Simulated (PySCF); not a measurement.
# How long does B3LYP take for BiF2?

BiF2 has 3 atoms, and is taken here with a charge of +1 and with spin multiplicity 1. A run at the B3LYP level (54 basis functions) finished in 0.80 s in PySCF, on 2 threads of an Arm Neoverse V2, building on an earlier run. Every run below took under ten seconds.

Neighbour distances: Bi–F 2.00 Å. Single points with forces, computed with PySCF 2.14.0. Settings: Bi def2-SVP with ECP60, F def2-SVP (54 functions); density fitting; started from an earlier run. Hardware for each run: 2 threads of an Arm Neoverse V2.

| Method | Energy (hartree) | HOMO–LUMO gap (eV) | Wall time |
| --- | --- | --- | --- |
| BLYP | −413.84840 | 3.54 | 0.90 s |
| TPSS | −413.82969 | 3.80 | 1.1 s |
| r²SCAN | −413.88788 | 4.08 | 1.1 s |
| B3LYP | −413.93957 | 5.42 | 0.80 s |

No ratio to BLYP is drawn for TPSS, r²SCAN or B3LYP, because of a start from an earlier run.

The B3LYP run was launched with `OMP_NUM_THREADS=2 python run.py`.

Each time is the wall time of a single run on a shared host, where other jobs can slow it. Results belong to these settings; their convergence is not shown here.
